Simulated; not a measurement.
# Timings for CH4InOS: LDA, CCSD(T) and more

CH4InOS (SMILES C[O][In][SH]) has 8 atoms, and is taken here as neutral and with spin multiplicity 2. A run at the CCSD(T)/def2-TZVPP level (210 basis functions) took 1.8 min, on 4 threads of an AMD EPYC 9R45 (Zen 5). Every run below took under five minutes.

Neighbour distances include: In–S 2.43 Å, In–O 2.01 Å, C–O 1.40 Å, S–H 1.35 Å. Single points, run with an electronic-structure code. Settings: unrestricted; core potential. Each one ran with 4 threads of an AMD EPYC 9R45 (Zen 5).

| Method | Basis | Energy (hartree) | Correlation energy (hartree) | Dipole (D) | Wall time | Notes |
| --- | --- | --- | --- | --- | --- | --- |
| LDA | def2-TZVPP (210 functions) | −701.53384 | – | – | 0.85 s |  |
| BLYP-D4 | def2-TZVPP (210 functions) | −704.08269 | – | – | 1.6 s |  |
| B97M-V | def2-TZVPP (210 functions) | −704.01793 | – | – | 4.0 s |  |
| r²SCAN-D4 | def2-TZVPP (210 functions) | −704.12778 | – | 2.20 | 2.1 s | also forces |
| HSE06-D4 | def2-TZVPP (210 functions) | −703.86225 | – | – | 1.9 s |  |
| PBE0-D4 | def2-TZVPP (210 functions) | −703.87672 | – | – | 1.7 s |  |
| ωB97X-V | def2-TZVPP (210 functions) | −704.01553 | – | – | 3.9 s |  |
| PBE-QIDH | def2-TZVPP (210 functions) | −703.56094 | – | – | 2.2 s | 11 frozen orbitals |
| MP2 | def2-QZVPP (386 functions) | −702.99273 | −1.08936 | – | 8.5 s | 11 frozen orbitals |
| RPA@PBE | def2-TZVPP (210 functions) | −703.16602 | −1.35100 | – | 3.8 s | 11 frozen orbitals |
| CCSD(T) | def2-TZVPP (210 functions) | −702.80039 | −0.91538 | – | 1.8 min | 11 frozen orbitals |

No ratio to LDA/def2-TZVPP is drawn for the higher levels, because of different settings or searches for a lower state.

The CCSD(T)/def2-TZVPP run was launched with `dft run in.yaml --threads 4 --pin off --events-out ev --progress --plain --max-ram 10444MiB`.

Each time is the wall time of a single run on a shared host, where other jobs can slow it. The times of the program are those of a development build of December 2026. Unless noted, its times include a search for a lower state from other starts. The results hold for the settings shown, and need not be converged.
